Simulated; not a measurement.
# CH6BFOSi: results and run times by method

CH6BFOSi (SMILES OB([SiH3])CF) has 11 atoms, and is taken here as neutral and with spin multiplicity 1. A run at the CCSD(T)/def2-TZVPP level (250 basis functions) took 2.0 min, on 4 threads of an Arm Neoverse V2. Every run below took under five minutes.

Neighbour distances include: B–Si 2.04 Å, C–F 1.39 Å, B–O 1.35 Å, B–C 1.57 Å. Single points, run with an electronic-structure code. Each one ran with 4 threads of an Arm Neoverse V2.

| Method | Basis | Energy (hartree) | Correlation energy (hartree) | HOMO–LUMO gap (eV) | Dipole (D) | Wall time | Notes |
| --- | --- | --- | --- | --- | --- | --- | --- |
| PBE-D4 | def2-TZVPP (250 functions) | −530.84463 | – | 4.55 | 2.22 | 1.9 s | also forces |
| r²SCAN-D4 | def2-TZVPP (250 functions) | −531.11747 | – | 5.05 | 2.25 | 3.8 s | also forces |
| PBE0-D4 | def2-TZVPP (250 functions) | −530.88604 | – | 6.80 | – | 2.2 s |  |
| ωB97M-V | def2-TZVPP (250 functions) | −531.15516 | – | 10.97 | 2.28 | 8.5 s | also forces |
| ωB97X-V | def2-TZVPP (250 functions) | −531.14417 | – | 11.37 | – | 6.0 s |  |
| B2PLYP | def2-TZVPP (250 functions) | −530.97681 | – | – | – | 3.9 s | 9 frozen orbitals |
| MP2 | def2-QZVPP (478 functions) | −530.39654 | −0.95178 | – | – | 17 s | 9 frozen orbitals |
| CCSD(T) | def2-TZVPP (250 functions) | −530.38261 | −0.95764 | – | – | 2.0 min | 9 frozen orbitals |

At the same numerical settings on the same kind of machine, r²SCAN-D4/def2-TZVPP took about 1.9 times as long as PBE-D4/def2-TZVPP, and ωB97M-V/def2-TZVPP about 4.4 times. No ratio to PBE-D4/def2-TZVPP is drawn for the other higher levels, since the runs differ in settings.

The CCSD(T)/def2-TZVPP run was launched with `dft run in.yaml --threads 4 --pin off --events-out ev --progress --plain --max-ram 10444MiB`.

Each time is the wall time of a single run on a shared host, where other jobs can slow it. The times of the program are those of a development build of December 2026. Unless noted, its times include a search for a lower state from other starts. Results belong to these settings; their convergence is not shown here.
